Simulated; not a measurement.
# C2N2O3 at 6 levels of theory: results, times and hardware

C2N2O3 (SMILES N#N.O=C=O.[C-]#[O+]) has 7 atoms, and is taken here as neutral and with spin multiplicity 1. A geometry optimisation at the B2PLYP/def2-TZVPP level (217 basis functions) needed 15 min, on 4 threads of an Intel Xeon Platinum 8488C (Sapphire Rapids).

Neighbour distances at the start: N–N 1.11 Å, C–O 1.14 to 1.18 Å. No bond of normal length joins N2, CO2 and CO, which come within 3.12 Å. Geometry optimisations, run with an electronic-structure code.
- PBE-D4 (def2-SVP, 98 functions): 2.8 min on 4 threads of an Intel Xeon at 2.5 GHz (Skylake/Cascade Lake); energy −410.68453 hartree, dipole 0.37 D
- r²SCAN-D4 (def2-TZVPP, 217 functions): 7.6 min on 4 threads of an Intel Xeon at 2.5 GHz (Skylake/Cascade Lake); energy −411.39395 hartree, dipole 0.36 D
- HF (6-31G*, 105 functions): 4.6 min on 4 threads of an Intel Xeon at 2.5 GHz (Skylake/Cascade Lake); energy −409.31789 hartree, dipole 0.16 D
- B3LYP-D4 (def2-TZVPP, 217 functions): 6.8 min on 4 threads of an Intel Xeon at 2.5 GHz (Skylake/Cascade Lake); energy −411.61197 hartree, dipole 0.29 D
- PBE0-D4 (def2-TZVPP, 217 functions): 1.7 min on 4 threads of an Intel Xeon 6975P-C (Granite Rapids); energy −411.14900 hartree, dipole 0.31 D
- B2PLYP (def2-TZVPP, 217 functions; 7 frozen orbitals): 15 min on 4 threads of an Intel Xeon Platinum 8488C (Sapphire Rapids); energy −411.34487 hartree

No ratio to PBE-D4/def2-SVP is drawn for the higher levels, since the runs differ in hardware or settings.

The B2PLYP/def2-TZVPP run was launched with `dft run input.yaml --threads 4 --pin off --max-ram 10240MiB --backend cpu --events-out ev --progress --plain --runs-dir out`.

Each time is the wall time of a single run on a host shared with other jobs, which makes it rough. The times of the program are those of a development build of December 2026. Unless noted, its times include a search for a lower state from other starts. Results belong to these settings; their convergence is not shown here.
